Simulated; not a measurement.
# How long does r²SCAN take for C3H2Li2?

C3H2Li2 (SMILES [Li]1[CH]2[Li]3[CH][C]132) has 7 atoms, and is taken here as neutral and with spin multiplicity 3, which need not be its ground state. A run at the r²SCAN-D4/def2-SVP level (70 basis functions) needed 2.2 s, on 1 thread of an Intel Xeon 6975P-C (Granite Rapids). Every run below took under ten seconds.

Neighbour distances: C–C 1.33 to 1.36 Å, Li–C 1.95 to 2.46 Å, C–H 1.08 to 1.10 Å. Single points, run with an electronic-structure code. Settings: unrestricted. Each one ran with 1 thread of an Intel Xeon 6975P-C (Granite Rapids).

| Method | Basis | Energy (hartree) | Wall time | Notes |
| --- | --- | --- | --- | --- |
| r²SCAN-D4 | def2-SVP (70 functions) | −130.24214 | 2.2 s | no search from other starts |
| HF | STO-3G (27 functions) | −127.87667 | 0.40 s |  |

No ratio is drawn from the two times, since the runs differ in settings. ⟨S²⟩ of the unrestricted determinant reaches 2.41, against 2.00 for a pure spin state.

The r²SCAN-D4/def2-SVP run was launched with `dft run input.yaml --threads 1 --pin off --max-ram 2610MiB --events-out events.jsonl --progress --plain --runs-dir runs`.

Each time is the wall time of a single run on a host shared with other jobs, which makes it rough. The program was a development build of December 2026, and later builds may differ in speed. Unless noted, its times include a search for a lower state from other starts. Results belong to these settings; their convergence is not shown here.
